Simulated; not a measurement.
# Timings for TaHCl2: PBE and r²SCAN

The system is a crystal of composition TaHCl2. A run at the r²SCAN level (8 atoms, 12×12×6 k mesh) finished in 3.3 min, on 1 thread of an Arm Neoverse N1. Every run below took under ten minutes.

Cell: 8 atoms, space group Cmcm, edges of 7.060, 7.060 and 7.126 Å, angles of 90°, 90° and 154.5°, 19.11 Å³ per atom. Single points with forces and stress, computed with an electronic-structure code. Settings: a 12×12×6 k mesh; no spin polarisation. Each run used 1 thread of an Arm Neoverse N1.
- PBE (plane waves to 420 eV with PAW; also bands on a path, DOS, Bader charges, populations and fields on a grid): 8.9 min; gap 0.34 eV, pressure 0.0 GPa, largest force 0.002 eV/Å
- r²SCAN (plane waves to 500 eV with PAW): 3.3 min; gap 0.46 eV, pressure −1.1 GPa, largest force 0.196 eV/Å

No cost ratio is given, since the runs differ in settings.

The r²SCAN run was launched with `dft run input.yaml --threads 1 --pin off --max-ram 2560MiB --backend cpu --events-out ev --progress --plain --runs-dir out`.

Each time is the wall time of a single run on a shared host, where other jobs can slow it. The program was a development build of December 2026, and later builds may differ in speed. Gaps are read on the k mesh, which can miss the band edges. Results belong to these settings; their convergence is not shown here.
